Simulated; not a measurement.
# The cost of calculations on C4H14Ge2N2

C4H14Ge2N2 has 22 atoms, and is taken here with a charge of +1 and with spin multiplicity 2. A run at the PBE0-D4/def2-TZVP level (366 basis functions) finished in 53 s, on 4 threads of an Arm Neoverse V1.

Neighbour distances include: Ge–Ge 2.73 Å, Ge–N 1.88 Å, Ge–C 1.97 Å, N–H 1.03 Å. Single points, computed with an electronic-structure code. Settings: def2-TZVP (366 functions); unrestricted; no search from other starts. Hardware for each run: 4 threads of an Arm Neoverse V1.

| Method | Energy (hartree) | Wall time | Notes |
| --- | --- | --- | --- |
| PBE-D4 | −4423.29473 | 14 s | started from an earlier run |
| PBE0-D4 | −4423.42468 | 53 s |  |

No cost ratio is given, since the runs differ in settings.

The PBE0-D4 run was launched with `dft run in.yaml --threads 4 --pin off --events-out ev --progress --plain --max-ram 6963MiB`.

Each time is the wall time of a single run on a shared host, where other jobs can slow it. The times of the program are those of a development build of December 2026. Results belong to these settings; their convergence is not shown here.
